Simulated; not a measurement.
# What PBE0 and CCSD(T) cost for CH3LiSi3

CH3LiSi3 has 8 atoms, and is taken here as neutral and with spin multiplicity 1. A run at the CCSD(T)/def2-SVP level (92 basis functions) needed 4.8 s, on 1 thread of an Arm Neoverse V2.

Neighbour distances include: Si–Si 2.33 Å, Si–C 1.83 to 1.85 Å, Li–Si 2.43 to 2.49 Å, Li–C 2.09 Å. Single points, run with an electronic-structure code. Each run used 1 thread of an Arm Neoverse V2.

| Method | Basis | Energy (hartree) | Correlation energy (hartree) | HOMO–LUMO gap (eV) | Dipole (D) | Wall time | Notes |
| --- | --- | --- | --- | --- | --- | --- | --- |
| PBE0 | def2-TZVPD (210 functions) | −915.47037 | – | 3.63 | 4.72 | 12 s | also forces |
| MP2 | def2-TZVPP (218 functions) | −914.38475 | −0.54151 | – | – | 9.0 s | 16 frozen orbitals |
| CCSD(T) | def2-SVP (92 functions) | −913.97015 | −0.47794 | – | – | 4.8 s | 16 frozen orbitals |

No ratio to PBE0/def2-TZVPD is drawn for MP2/def2-TZVPP or CCSD(T)/def2-SVP, since the runs differ in settings.

The CCSD(T)/def2-SVP run was launched with `dft run input.yaml --threads 1 --pin off --max-ram 2610MiB --events-out events.jsonl --progress --plain --runs-dir runs`.

Times are wall-clock times, each measured once on a host shared with other jobs, which makes it rough. The times of the program are those of a development build of December 2026. Unless noted, its times include a search for a lower state from other starts. Results belong to these settings; their convergence is not shown here.
